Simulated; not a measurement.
# Ga2Si2: results and run times by method

Ga2Si2 has 4 atoms, and is taken here with a charge of +1 and with spin multiplicity 2. A run at the CCSD(T)/def2-SVP level (100 basis functions) finished in 47 s, on 2 threads of an Intel Xeon 6975P-C (Granite Rapids).

Neighbour distances: Ga–Ga 2.64 Å, Ga–Si 2.43 to 2.50 Å, Si–Si 2.22 Å. Single points, computed with an electronic-structure code. Settings: unrestricted. Each run used 2 threads of an Intel Xeon 6975P-C (Granite Rapids).

| Method | Basis | Energy (hartree) | Correlation energy (hartree) | Wall time | Notes |
| --- | --- | --- | --- | --- | --- |
| PBE0 | def2-TZVPD (194 functions) | −4427.65964 | – | 30 s | also forces |
| MP2 | def2-TZVPP (180 functions) | −4424.65106 | −0.57874 | 90 s | 28 frozen orbitals |
| CCSD(T) | def2-SVP (100 functions) | −4423.95995 | −0.58851 | 47 s | 28 frozen orbitals |

No ratio to PBE0/def2-TZVPD is drawn for MP2/def2-TZVPP or CCSD(T)/def2-SVP, since the runs differ in settings. ⟨S²⟩ of the unrestricted determinant reaches 1.67, against 0.75 for a pure spin state. The T1 diagnostic reaches 0.061, so coupled cluster is less dependable here than usual.

The CCSD(T)/def2-SVP run was launched with `dft run input.yaml --threads 2 --pin off --max-ram 4350MiB --events-out events.jsonl --progress --plain --runs-dir runs`.

Times are wall-clock times, each measured once on a host shared with other jobs, which makes it rough. The times of the program are those of a development build of December 2026. Unless noted, its times include a search for a lower state from other starts. The results hold for the settings shown, and need not be converged.
